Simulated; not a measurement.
# The cost of calculations on Ge11Si13O48

The system is a periodic cell of composition Ge11Si13O48. A run at the HSE06 level (72 atoms, 1×1×1 k mesh) needed 6.3 min, on 7 threads of an Arm Neoverse V2. Every run below took under ten minutes.

Starting cell: 72 atoms, space group P1, edges of 9.937, 9.937 and 11.103 Å, angles of 90°, 90° and 120°, 13.19 Å³ per atom. Relaxation of the atoms and part of the cell, run with an electronic-structure code. Further output: populations. Settings: plane waves to 420 eV with PAW; a 1×1×1 shifted k mesh; no spin polarisation. PBEsol took 2.1 min on 7 threads of an Arm Neoverse V2. Result: relaxed volume 13.14 Å³/atom, gap 4.97 eV.

A busy host probably lengthened the run of PBEsol.

Another cell: 72 atoms, space group P1, edges of 9.924, 9.943 and 11.071 Å, angles of 90°, 90° and 120°, 13.14 Å³ per atom. Single point with forces, populations and analysis of states, computed with an electronic-structure code. Settings: plane waves to 420 eV with PAW; a 1×1×1 k mesh; no spin polarisation. HSE06 took 6.3 min on 7 threads of an Arm Neoverse V2. Result: gap 6.18 eV, largest force 0.454 eV/Å.

The HSE06 run was launched with `dft run in.yaml --threads 7 --pin off --max-ram 13300MiB --runs-dir r --events-out ev --progress --plain`.

Times are wall-clock times, each measured once on a host shared with other jobs, which makes it rough. The times of the program are those of a development build of December 2026. Gaps are read on the k mesh, which can miss the band edges. The 1×1×1 mesh is coarse, and a denser one would cost more. The results hold for the settings shown, and need not be converged.
